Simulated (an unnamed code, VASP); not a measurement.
# HfB at 2 levels of theory: results, times and hardware

The system is a crystal of composition HfB. A relaxation of the atoms and part of the cell at the r²SCAN level (2 atoms, 11×11×13 k mesh) took 59 s in the unnamed code, on 2 threads of an Intel Xeon Platinum 8259CL (Cascade Lake).

Starting cell: 2 atoms, space group I4/mmm, edges of 3.200, 3.200 and 3.451 Å, angles of 62.4°, 62.4° and 90°, 13.34 Å³ per atom. Relaxation of the atoms and part of the cell, run with the unnamed code. Settings: plane waves to 500 eV with PAW; an 11×11×13 k mesh; no spin polarisation. r²SCAN took 59 s on 2 threads of an Intel Xeon Platinum 8259CL (Cascade Lake). Result: relaxed volume 12.60 Å³/atom, no gap.

Another cell: 2 atoms, space group R-3m, edges of 3.164, 3.164 and 3.565 Å, angles of 90°, 63.7° and 120°, 13.27 Å³ per atom. Single point with forces and stress, run with VASP 6.6.1. Settings: plane waves to 500 eV with PAW (B, Hf_pv); a 12×12×11 k mesh; no spin polarisation; symmetry off; PBE with 1 MPI rank on an AMD EPYC (Zen 5). Result: no gap, pressure 12.4 GPa.

The r²SCAN run was launched with `dft run input.yaml --threads 2 --pin off --max-ram 5120MiB --backend cpu --events-out ev --progress --plain --runs-dir out`.

Times are wall-clock times, each measured once on a shared host, where other jobs can slow it. The times of the unnamed code are those of a development build of December 2026. Results belong to these settings; their convergence is not shown here.
